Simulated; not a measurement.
# Timings for C2H7LiN2: HF and r²SCAN

C2H7LiN2 has 12 atoms, and is taken here as neutral and with spin multiplicity 1. A run at the r²SCAN-D4/def2-SVP level (100 basis functions) took 5.4 s, on 2 threads of an AMD EPYC (Zen 3).

Neighbour distances include: N–N 1.34 Å, C–N 1.26 to 1.44 Å, Li–N 2.03 to 2.14 Å, Li–C 2.40 to 2.52 Å. Single points, computed with an electronic-structure code. Hardware for each run: 2 threads of an AMD EPYC (Zen 3).
- r²SCAN-D4 (def2-SVP, 100 functions; no search from other starts): 5.4 s; energy −197.08363 hartree
- HF (STO-3G, 32 functions): 0.78 s; energy −193.61580 hartree

No ratio is drawn from the two times, since the runs differ in settings.

The r²SCAN-D4/def2-SVP run was launched with `dft run input.yaml --threads 2 --pin off --max-ram 4350MiB --events-out events.jsonl --progress --plain --runs-dir runs`.

Times are wall-clock times, each measured once on a host shared with other jobs, which makes it rough. The times of the program are those of a development build of December 2026. Unless noted, its times include a search for a lower state from other starts. Results belong to these settings; their convergence is not shown here.
